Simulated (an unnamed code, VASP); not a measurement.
How long does r²SCAN take for ZrZnCl6?

The system is a crystal of composition ZrZnCl6. A relaxation of cell and atoms at the r²SCAN+rVV10 level (8 atoms, 4×4×4 k mesh) took 52 min in VASP, with 1 MPI rank on an Intel Xeon.

Starting cell: 8 atoms, space group Fm-3m, edges of 6.895 Å, angles of 60°, 28.98 Å³ per atom. Relaxation of cell and atoms, run with VASP 6.6.1. Settings: plane waves to 550 eV with PAW (Cl, Zn, Zr_sv); a 4×4×4 k mesh; no spin polarisation. r²SCAN+rVV10 took 52 min with 1 MPI rank on an Intel Xeon. Result: relaxed volume 29.31 Å³/atom, gap 3.21 eV.

The time of r²SCAN+rVV10 includes a first relaxation with PBE, which took 4.8 min.

Starting cell: 8 atoms, space group P1, edges of 6.872, 6.836 and 6.894 Å, angles of 60.2°, 61° and 60.2°, 28.92 Å³ per atom. Relaxation of cell and atoms, computed with the unnamed code. Settings: plane waves to 420 eV with PAW; a 4×4×4 k mesh; no spin polarisation; PBEsol. Result: relaxed volume 23.12 Å³/atom, gap 2.74 eV.

Each step of the r²SCAN+rVV10 run was launched with:
    mpirun -np 1 vasp_std > vasp.out

Each time is the wall time of a single run on a shared host, where other jobs can slow it. Gaps are read on the k mesh, which can miss the band edges. The results hold for the settings shown, and need not be converged.
